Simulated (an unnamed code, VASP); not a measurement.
# The cost of calculations on Ga2Se

The system is a crystal of composition Ga2Se. A run at the r²SCAN level (3 atoms, 9×9×8 k mesh) needed 3.9 min in VASP, with 1 MPI rank on an Intel Xeon.

Starting cell: 3 atoms, space group P6/mmm, edges of 5.330, 5.330 and 2.557 Å, angles of 90°, 90° and 120°, 20.97 Å³ per atom. Relaxation of cell and atoms, run with the unnamed code. Settings: plane waves to 420 eV with PAW; a 12×12×18 k mesh; no spin polarisation; PBE. Result: relaxed volume 20.73 Å³/atom, no gap.

Another cell: 3 atoms, space group P6/mmm, edges of 4.236, 4.236 and 4.129 Å, angles of 90°, 90° and 120°, 21.38 Å³ per atom. Single point with forces and stress, computed with VASP 6.6.1. Settings: plane waves to 550 eV with PAW (Ga_d, Se); a 9×9×8 k mesh; no spin polarisation. r²SCAN took 3.9 min with 1 MPI rank on an Intel Xeon. Result: no gap, pressure 1.9 GPa.

The time of r²SCAN includes a first step with PBE, which took 59 s.

Each step of the r²SCAN run was launched with `mpirun -np 1 vasp_std > vasp.out`.

Times are wall-clock times, each measured once on a host shared with other jobs, which makes it rough. Results belong to these settings; their convergence is not shown here.
